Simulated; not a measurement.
Timings for C2H5O3: HF and r²SCAN

C2H5O3 (SMILES [CH2]OC(O)O) has 10 atoms, and is taken here as neutral and with spin multiplicity 2. A run at the r²SCAN-D4/def2-SVP level (95 basis functions) finished in 2.1 s, on 2 threads of an Arm Neoverse V2.

Neighbour distances: C–O 1.37 to 1.40 Å, O–H 0.97 Å, C–H 1.07 to 1.10 Å. Single points, run with an electronic-structure code. Settings: unrestricted. Each run used 2 threads of an Arm Neoverse V2.

Method     Basis                    Energy (hartree)  Wall time  Notes
r²SCAN-D4  def2-SVP (95 functions)  −304.43203        2.1 s      no search from other starts
HF         STO-3G (30 functions)    −299.17390        0.14 s

No ratio is drawn from the two times, since the runs differ in settings.

The r²SCAN-D4/def2-SVP run was launched with:
    dft run input.yaml --threads 2 --pin off --max-ram 4350MiB --events-out events.jsonl --progress --plain --runs-dir runs

Each time is the wall time of a single run on a host shared with other jobs, which makes it rough. The program was a development build of December 2026, and later builds may differ in speed. Unless noted, its times include a search for a lower state from other starts. Results belong to these settings; their convergence is not shown here.
